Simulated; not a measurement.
# H3SeO: results and run times by method

H3SeO has 5 atoms, and is taken here with a charge of −1 and with spin multiplicity 1. A run at the CCSD(T)/def2-TZVPPD level (148 basis functions) needed 30 s, on 2 threads of an Arm Neoverse V1.

Neighbour distances: Se–O 2.22 Å, Se–H 1.46 to 1.56 Å, O–H 0.96 Å. Single points, run with an electronic-structure code. Settings: def2-TZVPPD (148 functions). Each one ran with 2 threads of an Arm Neoverse V1.

| Method | Energy (hartree) | Correlation energy (hartree) | HOMO–LUMO gap (eV) | Wall time | Notes |
| --- | --- | --- | --- | --- | --- |
| PBE-D4 | −2478.17433 | – | – | 2.0 s |  |
| r²SCAN-D4 | −2478.55870 | – | – | 3.0 s |  |
| B3LYP-D4 | −2478.65717 | – | – | 2.6 s |  |
| PBE0-D4 | −2478.24079 | – | 4.57 | 2.1 s |  |
| ωB97M-V | −2478.43655 | – | – | 7.5 s |  |
| CCSD(T) | −2477.04514 | −0.61326 | – | 30 s | 10 frozen orbitals |

With matching settings and hardware, ωB97M-V took about 2.5 times as long as r²SCAN-D4, and CCSD(T) about 9.8 times.

The CCSD(T) run was launched with `dft run in.yaml --threads 2 --pin off --events-out ev --progress --plain --max-ram 5222MiB`.

Times are wall-clock times, each measured once on a shared host, where other jobs can slow it. The times of the program are those of a development build of December 2026. Unless noted, its times include a search for a lower state from other starts. The results hold for the settings shown, and need not be converged.
